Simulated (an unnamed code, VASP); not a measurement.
# The cost of calculations on Cu19Zn

The system is a slab of composition Cu19Zn. A relaxation of the atoms at the r²SCAN+rVV10 level (20 atoms, 6×6×1 k mesh) finished in 96 s in the unnamed code, on 4 threads of an AMD EPYC 9R45 (Zen 5).

Starting cell: 20 atoms, edges of 5.040, 5.040 and 20.230 Å, angles of 90°, 90° and 120°. Relaxation of the atoms, run with the unnamed code. Settings: plane waves to 500 eV with PAW (an earlier set); a 6×6×1 k mesh; no spin polarisation. r²SCAN+rVV10 took 96 s on 4 threads of an AMD EPYC 9R45 (Zen 5). Result: no gap.

Another structure of this composition, at the start: 20 atoms, edges of 4.975, 4.975 and 20.124 Å, angles of 90°, 90° and 120°. Relaxation of the atoms, computed with VASP 6.6.1. Settings: plane waves to 520 eV with PAW (Cu, Zn); a 6×6×1 k mesh; no spin polarisation; LDA. Result: no gap.

The r²SCAN+rVV10 run was launched with `dft run input.yaml --threads 4 --pin off --max-ram 10240MiB --backend cpu --events-out ev --progress --plain --runs-dir out`.

Times are wall-clock times, each measured once on a shared host, where other jobs can slow it. The times of the unnamed code are those of a development build of December 2026. The results hold for the settings shown, and need not be converged.
